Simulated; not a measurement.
# How long does r²SCAN take for Zr6RuGe?

The system is a crystal of composition Zr6RuGe. A run at the r²SCAN level (8 atoms, 10×10×4 k mesh) needed 61 s, on 1 thread of an Intel Xeon at 2.7 GHz. Every run below took under five minutes.

Cell: 8 atoms, space group P4/mmm, edges of 3.417, 3.417 and 14.049 Å, angles of 90°, 20.51 Å³ per atom. Single points with forces and stress, computed with an electronic-structure code. Settings: no spin polarisation. Hardware for each run: 1 thread of an Intel Xeon at 2.7 GHz.

| Method | Basis | k mesh | Gap (eV) | Pressure (GPa) | Largest force (eV/Å) | Wall time |
| --- | --- | --- | --- | --- | --- | --- |
| PBE | PAW, 420 eV | 6×6×2 | none | 0.3 | 0.107 | 10 s |
| r²SCAN | PAW, 500 eV | 10×10×4 | none | −0.5 | 0.114 | 61 s |

No ratio is drawn from the two times, since the runs differ in settings.

The r²SCAN run was launched with `dft run input.yaml --threads 1 --pin off --max-ram 2560MiB --backend cpu --events-out ev --progress --plain --runs-dir out`.

Times are wall-clock times, each measured once on a shared host, where other jobs can slow it. The times of the program are those of a development build of December 2026. Results belong to these settings; their convergence is not shown here.
